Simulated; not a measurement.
What LDA and CCSD(T) cost for C2H9BOSi

C2H9BOSi (SMILES COB(C)[SiH3]) has 14 atoms, and is taken here as neutral and with spin multiplicity 1. A run at the CCSD(T)/def2-TZVPP level (292 basis functions) took 2.6 min, on 4 threads of an Intel Xeon 6975P-C (Granite Rapids). Every run below took under five minutes.

Neighbour distances include: B–Si 2.05 Å, C–O 1.41 Å, B–O 1.35 Å, B–C 1.57 Å. Single points, run with an electronic-structure code. Each run used 4 threads of an Intel Xeon 6975P-C (Granite Rapids).

Method        Basis                       Energy (hartree)  Correlation energy (hartree)  HOMO–LUMO gap (eV)  Dipole (D)  Wall time  Notes
LDA           def2-TZVPP (292 functions)  −468.52862        –                             4.57                –           0.90 s
revPBE-D4     def2-TZVPP (292 functions)  −471.21141        –                             4.71                –           1.3 s
B97M-V        def2-TZVPP (292 functions)  −471.22033        –                             5.21                –           4.5 s
r²SCAN-D4     def2-TZVPP (292 functions)  −471.16966        –                             5.16                1.16        2.5 s      also forces
CAM-B3LYP-D4  def2-TZVPP (292 functions)  −471.22786        –                             9.35                –           2.3 s
HSE06-D4      def2-TZVPP (292 functions)  −470.95010        –                             6.07                –           2.1 s
PBE0-D4       def2-TZVPP (292 functions)  −470.96812        –                             6.85                –           1.9 s
PBE-QIDH      def2-TZVPP (292 functions)  −470.84934        –                             –                   –           3.8 s      9 frozen orbitals
MP2           def2-QZVPP (568 functions)  −470.45979        −0.87439                      –                   –           18 s       9 frozen orbitals
RPA@PBE       def2-TZVPP (292 functions)  −470.92082        −1.41363                      –                   –           3.8 s      9 frozen orbitals
CCSD(T)       def2-TZVPP (292 functions)  −470.47787        −0.91006                      –                   –           2.6 min    9 frozen orbitals

On like hardware and at like settings, PBE-QIDH/def2-TZVPP took about 2.9 times as long as revPBE-D4/def2-TZVPP, RPA@PBE/def2-TZVPP about 2.9 times and CCSD(T)/def2-TZVPP about 120 times. No ratio to revPBE-D4/def2-TZVPP is drawn for r²SCAN-D4/def2-TZVPP or MP2/def2-QZVPP, since the runs differ in settings.

The CCSD(T)/def2-TZVPP run was launched with:
    dft run in.yaml --threads 4 --pin off --events-out ev --progress --plain --max-ram 10444MiB

Each time is the wall time of a single run on a host shared with other jobs, which makes it rough. The times of the program are those of a development build of December 2026. Unless noted, its times include a search for a lower state from other starts. Results belong to these settings; their convergence is not shown here.
